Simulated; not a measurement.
What LDA and CCSD(T) cost for C6H4F6MgO2

C6H4F6MgO2 (SMILES [CH3][Mg-]1[O]C(C(F)(F)F)=CC(C(F)(F)F)=[O+]1) has 19 atoms, and is taken here as neutral and with spin multiplicity 1. A run at the CCSD(T)/def2-TZVPP level (522 basis functions) took 87 s, on one NVIDIA H100 GPU and 11 threads of an AMD EPYC 7R13 (Zen 3). Every run below took under five minutes.

Neighbour distances include: Mg–O 1.97 Å, Mg–C 2.07 Å, C–F 1.33 Å, C–O 1.25 Å. Single points, run with an electronic-structure code. Each run used one NVIDIA H100 GPU and 11 threads of an AMD EPYC 7R13 (Zen 3).

Method      Basis                       Energy (hartree)  Correlation energy (hartree)  HOMO–LUMO gap (eV)  Dipole (D)  Wall time  Notes
LDA         def2-TZVPP (522 functions)  −1173.28311       –                             1.95                –           3.2 s
revPBE-D4   def2-TZVPP (522 functions)  −1180.83421       –                             2.11                –           2.1 s
B97M-V      def2-TZVPP (522 functions)  −1180.85805       –                             2.49                –           3.8 s
r²SCAN-D4   def2-TZVPP (522 functions)  −1180.69231       –                             2.26                1.00        2.9 s      also forces
HSE06-D4    def2-TZVPP (522 functions)  −1180.01207       –                             3.26                –           2.9 s
PBE0-D4     def2-TZVPP (522 functions)  −1180.06064       –                             4.04                –           2.4 s
r²SCANh-D4  def2-TZVPP (522 functions)  −1180.63338       –                             3.02                –           2.8 s
PBE-QIDH    def2-TZVPP (522 functions)  −1179.87827       –                             –                   –           3.8 s      15 frozen orbitals
MP2         def2-QZVPP (981 functions)  −1179.43500       −3.37089                      –                   –           6.0 s      15 frozen orbitals
RPA@PBE     def2-TZVPP (522 functions)  −1180.49903       −4.66975                      –                   –           5.0 s      15 frozen orbitals
CCSD(T)     def2-TZVPP (522 functions)  −1179.23782       −3.22513                      –                   –           87 s       15 frozen orbitals

No ratio to LDA/def2-TZVPP is drawn for the higher levels, because of different settings or a GPU on a shared host.

The CCSD(T)/def2-TZVPP run was launched with:
    dft run in.yaml --threads 11 --pin off --events-out ev --progress --plain --max-ram 174080MiB --backend cuda --devices 0, --max-vram 75GiB

Each time is the wall time of a single run on a shared host, where other jobs can slow it. The program was a development build of December 2026, and later builds may differ in speed. Unless noted, its times include a search for a lower state from other starts. Results belong to these settings; their convergence is not shown here.
